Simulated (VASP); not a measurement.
# CmSb: results and run times by method

The system is a crystal of composition CmSb. A run at the HSE06 level (2 atoms, 4×4×4 k mesh) took 27 min in VASP, with 1 MPI rank on an Intel Xeon 6975P-C (Granite Rapids).

Cell: 2 atoms, space group F-43m, edges of 5.018 Å, angles of 60°, 44.66 Å³ per atom. Single points with populations, computed with VASP 6.6.1. Settings: spin-polarised.

| Method | Basis | k mesh | Gap (eV) | Pressure (GPa) | Net moment (μB) | Wall time | Hardware | Notes |
| --- | --- | --- | --- | --- | --- | --- | --- | --- |
| PBE+U | PAW (Cm, Sb), 500 eV | 4×4×4 | 1.12 | 0.2 | 7.00 | 2.2 min | 1 MPI rank, Intel Xeon | U = 4 eV on Cm |
| PBEsol | PAW (Cm, Sb), 500 eV | 8×8×8 | 0.96 | −2.1 | 7.00 | 3.5 min | 1 MPI rank, AMD EPYC (Zen 5) |  |
| HSE06 | PAW (Cm, Sb), 400 eV | 4×4×4 | 1.76 | −0.6 | 7.00 | 27 min | 1 MPI rank, Intel Xeon 6975P-C (Granite Rapids) |  |

No ratio to PBE+U is drawn for HSE06, since the runs differ in hardware and settings. The time of HSE06 includes a first step with PBE, which took 42 s.

Each step of the HSE06 run was launched with `mpirun -np 1 vasp_std > vasp.out`.

Times are wall-clock times, each measured once on a host shared with other jobs, which makes it rough. Gaps are read on the k mesh, which can miss the band edges. Some runs may not have reached the lowest state. The results hold for the settings shown, and need not be converged.
